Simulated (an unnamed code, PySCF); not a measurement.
# Timings for TiH2OF4: PBE, CCSD(T) and more

TiH2OF4 has 8 atoms, and is taken here as neutral and with spin multiplicity 1. A run at the CCSD(T)/def2-TZVPP level (247 basis functions) finished in 3.8 min in the unnamed code, on 8 threads of an Arm Neoverse V2.

Neighbour distances: Ti–F 1.75 to 1.77 Å, Ti–O 2.30 Å, O–H 0.96 Å. Single points, run with the unnamed code. Each run used 8 threads of an Arm Neoverse V2.

| Method | Basis | Energy (hartree) | Correlation energy (hartree) | HOMO–LUMO gap (eV) | Wall time | Notes |
| --- | --- | --- | --- | --- | --- | --- |
| LDA | def2-TZVPP (247 functions) | −1320.72432 | – | – | 0.80 s |  |
| PBE-D4 | def2-TZVPP (247 functions) | −1325.15671 | – | – | 1.3 s |  |
| B97M-V | def2-TZVPP (247 functions) | −1325.43295 | – | – | 5.5 s |  |
| r²SCAN-D4 | def2-TZVPP (247 functions) | −1325.60062 | – | – | 2.8 s |  |
| HF | STO-3G (45 functions) | −1307.39632 | – | – | 0.15 s |  |
| B3LYP-D4 | def2-TZVPP (247 functions) | −1325.83725 | – | – | 1.9 s |  |
| PBE0-D4 | def2-TZVPP (247 functions) | −1325.14483 | – | 8.31 | 2.0 s |  |
| ωB97M-V | def2-TZVPP (247 functions) | −1325.62493 | – | – | 5.5 s |  |
| B2PLYP | def2-TZVPP (247 functions) | −1325.39373 | – | – | 3.9 s | 10 frozen orbitals |
| MP2 | def2-QZVPP (438 functions) | −1324.58934 | −1.84591 | – | 11 s | 10 frozen orbitals |
| RPA@PBE | def2-TZVPP (247 functions) | −1325.11349 | −2.55625 | – | 4.2 s | 10 frozen orbitals |
| CCSD(T) | def2-TZVPP (247 functions) | −1324.46296 | −1.75659 | – | 3.8 min | 10 frozen orbitals |

At the same numerical settings on the same kind of machine, B2PLYP/def2-TZVPP took about 3.0 times as long as PBE-D4/def2-TZVPP, RPA@PBE/def2-TZVPP about 3.2 times and CCSD(T)/def2-TZVPP about 180 times. No ratio to PBE-D4/def2-TZVPP is drawn for MP2/def2-QZVPP, since the runs differ in settings.

Neighbour distances: Ti–F 1.75 to 1.77 Å, Ti–O 2.30 Å, O–H 0.96 Å. Single points, computed with PySCF 2.14.0. Settings: density fitting. Each run used 2 threads of an Arm Neoverse V2.

| Method | Basis | Energy (hartree) | Correlation energy (hartree) | HOMO–LUMO gap (eV) | Dipole (D) | Notes |
| --- | --- | --- | --- | --- | --- | --- |
| PBE-D4 | def2-TZVPP (247 functions) | −1325.15681 | – | 5.40 | 4.21 |  |
| r²SCAN-D4 | def2-TZVPP (247 functions) | −1325.60081 | – | 5.89 | 4.32 |  |
| ωB97M-V | def2-TZVPP (247 functions) | −1325.62505 | – | 13.19 | 4.41 |  |
| PBE-QIDH | def2-TZVPP (247 functions) | −1324.97010 | – | – | – | 10 frozen orbitals |
| MP2 | def2-TZVPP (247 functions) | −1324.39944 | −1.69310 | – | – | 10 frozen orbitals |
| CCSD(T) | def2-SVP (111 functions) | −1323.27715 | −1.30977 | – | – | 10 frozen orbitals |

The CCSD(T)/def2-TZVPP run was launched with `dft run in.yaml --threads 8 --pin off --events-out ev --progress --plain --max-ram 19148MiB`.

Each time is the wall time of a single run on a host shared with other jobs, which makes it rough. The times of the unnamed code are those of a development build of December 2026. Unless noted, its times include a search for a lower state from other starts. Results belong to these settings; their convergence is not shown here.
